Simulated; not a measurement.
# Timings for MgSiHO2: r²SCAN, CCSD(T) and more

MgSiHO2 (SMILES O=[Si]1[O][MgH-]1) has 5 atoms, and is taken here with a charge of −1 and with spin multiplicity 1. A run at the CCSD(T)/def2-SVPD level (99 basis functions) took 21 s, on 1 thread of an AMD EPYC (Zen 3). Every run below took under a minute.

Neighbour distances: Mg–Si 2.53 Å, Si–O 1.57 to 1.66 Å, Mg–O 1.92 Å, Mg–H 1.75 Å. Single points, computed with an electronic-structure code. Each one ran with 1 thread of an AMD EPYC (Zen 3).

| Method | Basis | Energy (hartree) | Correlation energy (hartree) | HOMO–LUMO gap (eV) | Wall time | Notes |
| --- | --- | --- | --- | --- | --- | --- |
| PBE0 | def2-TZVPD (167 functions) | −640.44642 | – | 3.90 | 14 s | also forces |
| MP2 | def2-TZVPPD (180 functions) | −639.84856 | −0.81867 | – | 14 s | 8 frozen orbitals |
| CCSD(T) | def2-SVPD (99 functions) | −639.25458 | −0.58433 | – | 21 s | 8 frozen orbitals |

No ratio to PBE0/def2-TZVPD is drawn for MP2/def2-TZVPPD or CCSD(T)/def2-SVPD, since the runs differ in settings.

Another geometry was used too. Neighbour distances: Mg–Si 2.39 Å, Si–O 1.54 to 1.59 Å, Mg–O 1.92 Å, Mg–H 1.79 Å. Single point, run with an electronic-structure code. Settings: def2-SVPD (99 functions); no search from other starts. r²SCAN-D4 took 5.7 s on 1 thread of an AMD EPYC (Zen 3). Result: energy −640.35748 hartree.

The CCSD(T)/def2-SVPD run was launched with `dft run input.yaml --threads 1 --pin off --max-ram 2610MiB --events-out events.jsonl --progress --plain --runs-dir runs`.

Each time is the wall time of a single run on a host shared with other jobs, which makes it rough. The times of the program are those of a development build of December 2026. Unless noted, its times include a search for a lower state from other starts. The results hold for the settings shown, and need not be converged.
